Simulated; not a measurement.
# Timings for TiTaB4: PBE and r²SCAN

The system is a crystal of composition TiTaB4. A relaxation of cell and atoms at the r²SCAN level (6 atoms, 15×15×6 k mesh) needed 64 s, on 1 thread of an Arm Neoverse V1. Every run below took under five minutes.

Starting cell: 6 atoms, space group P6/mmm, edges of 3.063, 3.063 and 6.524 Å, angles of 90°, 90° and 120°, 8.83 Å³ per atom. Relaxations of cell and atoms, computed with an electronic-structure code. Settings: a 15×15×6 k mesh; no spin polarisation.

| Method | Basis | Relaxed volume (Å³/atom) | Gap (eV) | Wall time | Hardware |
| --- | --- | --- | --- | --- | --- |
| PBE | PAW, 420 eV | 8.87 | none | 21 s | 1 thread, Intel Xeon Platinum 8488C (Sapphire Rapids) |
| r²SCAN | PAW, 500 eV | 8.80 | none | 64 s | 1 thread, Arm Neoverse V1 |

No cost ratio is given, since the runs differ in hardware and settings.

The r²SCAN run was launched with `dft run input.yaml --threads 1 --pin off --max-ram 2560MiB --backend cpu --events-out ev --progress --plain --runs-dir out`.

Each time is the wall time of a single run on a shared host, where other jobs can slow it. The program was a development build of December 2026, and later builds may differ in speed. Results belong to these settings; their convergence is not shown here.
